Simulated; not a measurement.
# The cost of calculations on ZnAlNF

ZnAlNF (SMILES [F][Zn][N-][Al]) has 4 atoms, and is taken here with a charge of −1 and with spin multiplicity 1. A run at the CCSD(T)/def2-SVPD level (101 basis functions) took 9.3 s, on 1 thread of an Intel Xeon Platinum 8259CL (Cascade Lake). Every run below took under ten seconds.

Neighbour distances: Zn–F 1.80 Å, Zn–N 1.75 Å, Al–N 1.72 Å. Single points, run with an electronic-structure code. Hardware for each run: 1 thread of an Intel Xeon Platinum 8259CL (Cascade Lake).
- PBE0 (def2-TZVPD, 171 functions; also forces): 9.3 s; energy −2176.05785 hartree, HOMO–LUMO gap 4.32 eV
- MP2 (def2-TZVPPD, 192 functions; 12 frozen orbitals): 9.6 s; energy −2175.12327 hartree, correlation energy −1.39296 hartree
- CCSD(T) (def2-SVPD, 101 functions; 12 frozen orbitals): 9.3 s; energy −2174.07524 hartree, correlation energy −0.84745 hartree

No ratio to PBE0/def2-TZVPD is drawn for MP2/def2-TZVPPD or CCSD(T)/def2-SVPD, since the runs differ in settings.

Another geometry was used too. Neighbour distances: Zn–F 1.88 Å, Zn–N 1.81 Å, Al–N 1.69 Å. Single point, run with an electronic-structure code. Settings: def2-SVPD (101 functions); no search from other starts. r²SCAN-D4 took 2.9 s on 1 thread of an Intel Xeon Platinum 8259CL (Cascade Lake). Result: energy −2175.96158 hartree.

The CCSD(T)/def2-SVPD run was launched with `dft run input.yaml --threads 1 --pin off --max-ram 2610MiB --events-out events.jsonl --progress --plain --runs-dir runs`.

Times are wall-clock times, each measured once on a host shared with other jobs, which makes it rough. The times of the program are those of a development build of December 2026. Unless noted, its times include a search for a lower state from other starts. The results hold for the settings shown, and need not be converged.
